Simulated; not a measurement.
# Timings for C4H6BFSi: HF and r²SCAN

C4H6BFSi (SMILES BC1=C(F)C=C[SiH2]1) has 13 atoms, and is taken here as neutral and with spin multiplicity 1. A run at the r²SCAN-D4/def2-SVP level (132 basis functions) took 12 s, on 2 threads of an Intel Xeon at 2.5 GHz (Skylake/Cascade Lake). Every run below took under a minute.

Neighbour distances include: Si–C 1.89 Å, C–F 1.34 Å, C–C 1.34 to 1.45 Å, B–C 1.53 Å. Single points, run with an electronic-structure code. Each one ran with 2 threads of an Intel Xeon at 2.5 GHz (Skylake/Cascade Lake).

| Method | Basis | Energy (hartree) | HOMO–LUMO gap (eV) | Wall time | Notes |
| --- | --- | --- | --- | --- | --- |
| r²SCAN-D4 | def2-SVP (132 functions) | −569.68468 | 3.32 | 12 s | no search from other starts |
| HF | STO-3G (45 functions) | −561.08347 | – | 2.1 s |  |

No ratio is drawn from the two times, since the runs differ in settings.

The r²SCAN-D4/def2-SVP run was launched with `dft run input.yaml --threads 2 --pin off --max-ram 5220MiB --events-out events.jsonl --progress --plain --runs-dir runs`.

Times are wall-clock times, each measured once on a host shared with other jobs, which makes it rough. The times of the program are those of a development build of December 2026. Unless noted, its times include a search for a lower state from other starts. Results belong to these settings; their convergence is not shown here.
